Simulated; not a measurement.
# What HF and r²SCAN cost for Si3H5

Si3H5 (SMILES [SiH4].[Si][SiH]) has 8 atoms, and is taken here as neutral and with spin multiplicity 2. A run at the r²SCAN-D4/def2-SVP level (79 basis functions) took 13 s, on 1 thread of an Intel Xeon Platinum 8259CL (Cascade Lake).

Neighbour distances: Si–Si 2.23 Å, Si–H 1.46 to 1.54 Å. No bond of normal length joins Si2H and SiH4, which come within 2.92 Å. Single points, computed with an electronic-structure code. Settings: unrestricted. Each run used 1 thread of an Intel Xeon Platinum 8259CL (Cascade Lake).

| Method | Basis | Energy (hartree) | Wall time | Notes |
| --- | --- | --- | --- | --- |
| r²SCAN-D4 | def2-SVP (79 functions) | −870.95775 | 13 s | no search from other starts |
| HF | STO-3G (32 functions) | −859.50990 | 2.9 s |  |

No cost ratio is given, since the runs differ in settings. ⟨S²⟩ of the unrestricted determinant reaches 0.96, against 0.75 for a pure spin state.

The r²SCAN-D4/def2-SVP run was launched with `dft run input.yaml --threads 1 --pin off --max-ram 2610MiB --events-out events.jsonl --progress --plain --runs-dir runs`.

Times are wall-clock times, each measured once on a shared host, where other jobs can slow it. The program was a development build of December 2026, and later builds may differ in speed. Unless noted, its times include a search for a lower state from other starts. Results belong to these settings; their convergence is not shown here.
